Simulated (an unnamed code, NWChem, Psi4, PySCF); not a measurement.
# The cost of calculations on C2H6S2

C2H6S2 (SMILES CSSC) has 10 atoms, and is taken here as neutral and with spin multiplicity 1.

Neighbour distances: S–S 2.03 Å, C–S 1.80 Å, C–H 1.09 Å. Single points, run with the unnamed code. Settings: cc-pVDZ (94 functions). Each one ran with 1 thread of an Arm Neoverse V1.

| Method | Energy (hartree) | Correlation energy (hartree) | HOMO–LUMO gap (eV) | Wall time | Notes |
| --- | --- | --- | --- | --- | --- |
| PBE | −875.75108 | – | 4.52 | 8.1 s |  |
| SVWN5 | −872.70530 | – | 4.41 | 5.4 s |  |
| r²SCAN | −876.10595 | – | 4.97 | 17 s |  |
| HF | −874.29229 | – | 13.50 | 3.9 s |  |
| B3LYP | −876.24398 | – | 6.30 | 11 s |  |
| HSE06 | −875.81651 | – | 5.96 | 11 s |  |
| PBE0 | −875.83616 | – | 6.74 | 11 s |  |
| B2PLYP | −875.82798 | – | – | 15 s | 12 frozen orbitals |
| MP2 | −874.84879 | −0.55650 | – | 4.5 s | 12 frozen orbitals |
| RPA@PBE | −875.19392 | −0.93406 | – | 15 s | 12 frozen orbitals |
| CCSD(T) | −874.92382 | −0.63152 | – | 26 s | 12 frozen orbitals |

With matching settings and hardware, B2PLYP took about 1.9 times as long as PBE, MP2 about 0.56 times and RPA@PBE about 1.9 times. A ratio under one can come from fewer iterations or a quieter host. No ratio to PBE is drawn for CCSD(T), since the runs differ in settings. MP2 gives 88 % of the correlation energy of CCSD(T).

The geometry is the same as above. Single points, computed with Psi4 1.11. Settings: cc-pVDZ (94 functions).

| Method | Energy (hartree) | Correlation energy (hartree) | HOMO–LUMO gap (eV) | Dipole (D) | Notes |
| --- | --- | --- | --- | --- | --- |
| BLYP | −876.14148 | – | 4.52 | 1.85 |  |
| r²SCAN | −876.10600 | – | 4.97 | 2.11 | also forces |
| HF | −874.29229 | – | 13.50 | 2.22 | also forces |
| HSE06 | −875.87638 | – | 5.96 | 2.07 |  |
| B2PLYP | −875.82796 | – | – | – | 12 frozen orbitals; density fitting for correlation |
| MP2 | −874.84879 | −0.55650 | – | – | 12 frozen orbitals |
| MP3 | −874.89879 | −0.60649 | – | – | 12 frozen orbitals |
| CCSD(T) | −874.92382 | −0.63152 | – | – | 12 frozen orbitals |

MP2 gives 88 % of the correlation energy of CCSD(T).

Another geometry was used too. Neighbour distances: S–S 2.06 Å, C–S 1.81 Å, C–H 1.10 Å. NMR calculations, run with PySCF 2.14.0 (with in-house routines). Settings: pcSseg-2 (242 functions); density fitting. Each one ran with 1 thread of an Intel Xeon 6975P-C (Granite Rapids).

| Method | Mean C shielding (ppm) | Mean H shielding (ppm) | HOMO–LUMO gap (eV) |
| --- | --- | --- | --- |
| PBE | 153.3 | 28.96 | 4.22 |
| PBE0 | 158.9 | 29.09 | 6.40 |

Neighbour distances: S–S 2.03 Å, C–S 1.80 Å, C–H 1.09 Å. Single points, run with NWChem 7.3.0. Settings: cc-pVDZ (94 functions).

| Method | Energy (hartree) | Correlation energy (hartree) | HOMO–LUMO gap (eV) | Dipole (D) | Notes |
| --- | --- | --- | --- | --- | --- |
| PBE | −875.75109 | – | – | – | also forces |
| M06-L | −876.19893 | – | 4.93 | 2.10 | also forces |
| HF | −874.29229 | – | – | 2.22 | also forces |
| B3LYP | −876.24398 | – | 6.30 | 1.95 | also forces |
| B2PLYP | −875.82798 | – | – | – | 12 frozen orbitals |
| MP2 | −874.84879 | −0.55650 | – | – | 12 frozen orbitals; also forces |
| CCSD(T) | −874.92382 | −0.63152 | – | – | 12 frozen orbitals |

MP2 gives 88 % of the correlation energy of CCSD(T).

The CCSD(T)/cc-pVDZ (NWChem) run was launched with `nwchem nw.nw > nw.out`.

Each time is the wall time of a single run on a host shared with other jobs, which makes it rough. The unnamed code was a development build of December 2026, and later builds may differ in speed. Unless noted, its times include a search for a lower state from other starts. The results hold for the settings shown, and need not be converged.
